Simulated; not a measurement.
# Timings for RuAl6: PBE, PBE0 and more

RuAl6 has 7 atoms, and is taken here with a charge of +1 and with spin multiplicity 2. A run at the PBE0-D4/def2-TZVP level (262 basis functions) finished in 99 s, on 4 threads of an AMD EPYC 7R43 (Zen 3). Every run below took under five minutes.

Neighbour distances: Ru–Al 2.35 to 2.55 Å, Al–Al 2.52 to 2.82 Å. Single points, run with an electronic-structure code. Settings: def2-TZVP (262 functions); unrestricted; no search from other starts; core potential. Each one ran with 4 threads of an AMD EPYC 7R43 (Zen 3).

| Method | Energy (hartree) | Wall time | Notes |
| --- | --- | --- | --- |
| PBE-D4 | −1548.65795 | 9.0 s | started from an earlier run |
| r²SCAN-D4 | −1549.26549 | 51 s | started from an earlier run |
| PBE0-D4 | −1548.69267 | 99 s |  |

No ratio to PBE-D4 is drawn for r²SCAN-D4 or PBE0-D4, because of different settings or a start from an earlier run.

The PBE0-D4 run was launched with `dft run in.yaml --threads 4 --pin off --events-out ev --progress --plain --max-ram 4787MiB`.

Times are wall-clock times, each measured once on a host shared with other jobs, which makes it rough. The times of the program are those of a development build of December 2026. The results hold for the settings shown, and need not be converged.
